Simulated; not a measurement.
C3H9GaSn: results and run times by method

C3H9GaSn has 14 atoms, and is taken here as neutral and with spin multiplicity 1. A run at the CCSD(T)/def2-TZVPP level (317 basis functions) finished in 9.0 s, on one NVIDIA H100 GPU and 2 threads of an AMD EPYC 7R13 (Zen 3).

Neighbour distances include: Ga–Sn 2.70 Å, Sn–C 2.26 to 2.30 Å, Ga–C 1.93 to 1.95 Å, Sn–H 2.06 Å. Single points, computed with an electronic-structure code. Settings: core potential. Each run used one NVIDIA H100 GPU and 2 threads of an AMD EPYC 7R13 (Zen 3).

Method      Basis                       Energy (hartree)  Correlation energy (hartree)  HOMO–LUMO gap (eV)  Dipole (D)  Wall time  Notes
LDA         def2-TZVPP (317 functions)  −2254.40775       –                             3.05                –           2.6 s
BLYP-D4     def2-TZVPP (317 functions)  −2258.88144       –                             3.04                –           2.8 s
B97M-V      def2-TZVPP (317 functions)  −2258.55164       –                             3.36                –           2.8 s
r²SCAN-D4   def2-TZVPP (317 functions)  −2258.91577       –                             3.47                1.42        2.6 s      also forces
HSE06-D4    def2-TZVPP (317 functions)  −2258.51863       –                             3.99                –           2.4 s
PBE0-D4     def2-TZVPP (317 functions)  −2258.52923       –                             4.73                –           2.1 s
r²SCANh-D4  def2-TZVPP (317 functions)  −2258.88863       –                             4.07                –           2.4 s
PBE-QIDH    def2-TZVPP (317 functions)  −2257.96927       –                             –                   –           3.3 s      16 frozen orbitals
MP2         def2-QZVPP (612 functions)  −2257.09183       −1.59998                      –                   –           7.0 s      16 frozen orbitals
RPA@PBE     def2-TZVPP (317 functions)  −2257.10307       −1.73646                      –                   –           3.5 s      16 frozen orbitals
CCSD(T)     def2-TZVPP (317 functions)  −2256.62219       −1.17723                      –                   –           9.0 s      16 frozen orbitals

No ratio to LDA/def2-TZVPP is drawn for the higher levels, because of different settings or a GPU on a shared host.

The CCSD(T)/def2-TZVPP run was launched with:
    dft run in.yaml --threads 2 --pin off --events-out ev --progress --plain --max-ram 22528MiB --backend cuda --devices 0, --max-vram 18GiB

Times are wall-clock times, each measured once on a host shared with other jobs, which makes it rough. Other jobs may have used the GPU too. The program was a development build of December 2026, and later builds may differ in speed. Unless noted, its times include a search for a lower state from other starts. The results hold for the settings shown, and need not be converged.
